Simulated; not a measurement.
# What PBE and PBE0 cost for B9N9

B9N9 has 18 atoms, and is taken here with a charge of −1 and with spin multiplicity 2. A run at the PBE0-D4/def2-SVP level (252 basis functions) needed 9.0 s, on 4 threads of an AMD EPYC 9R45 (Zen 5). Every run below took under ten seconds.

Neighbour distances: B–N 1.45 to 1.51 Å, B–B 1.86 Å. Single points, run with an electronic-structure code. Settings: def2-SVP (252 functions); unrestricted; no search from other starts. Each one ran with 4 threads of an AMD EPYC 9R45 (Zen 5).

| Method | Energy (hartree) | Wall time | Notes |
| --- | --- | --- | --- |
| PBE-D4 | −715.61102 | 5.5 s | started from an earlier run |
| PBE0-D4 | −715.64170 | 9.0 s |  |

No ratio is drawn from the two times, since the runs differ in settings. The highest filled level lies above zero in at least one run, where the extra charge is then held only by the finite basis.

The PBE0-D4 run was launched with `dft run in.yaml --threads 4 --pin off --events-out ev --progress --plain --max-ram 6963MiB`.

Each time is the wall time of a single run on a host shared with other jobs, which makes it rough. The times of the program are those of a development build of December 2026. The results hold for the settings shown, and need not be converged.
